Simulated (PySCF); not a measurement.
# The cost of calculations on C4H9

C4H9 (SMILES C[CH]CC) has 13 atoms, and is taken here as neutral and with spin multiplicity 4, which need not be its ground state. A run at the r²SCAN/def2-SVP level (101 basis functions) finished in 3.9 min in PySCF, on 1 thread of an Arm Neoverse V2.

Neighbour distances: C–C 1.48 to 1.53 Å, C–H 1.08 to 1.10 Å. Single points, run with PySCF 2.14.0. Settings: def2-SVP (101 functions); unrestricted. Each run used 1 thread of an Arm Neoverse V2.
- M06-L: 4.9 min; energy −157.27934 hartree, dipole 4.00 D
- r²SCAN: 3.9 min; energy −157.21466 hartree, dipole 3.65 D

The r²SCAN run was launched with `OMP_NUM_THREADS=1 python job.py`.

Times are wall-clock times, each measured once on a shared host, where other jobs can slow it. The results hold for the settings shown, and need not be converged.
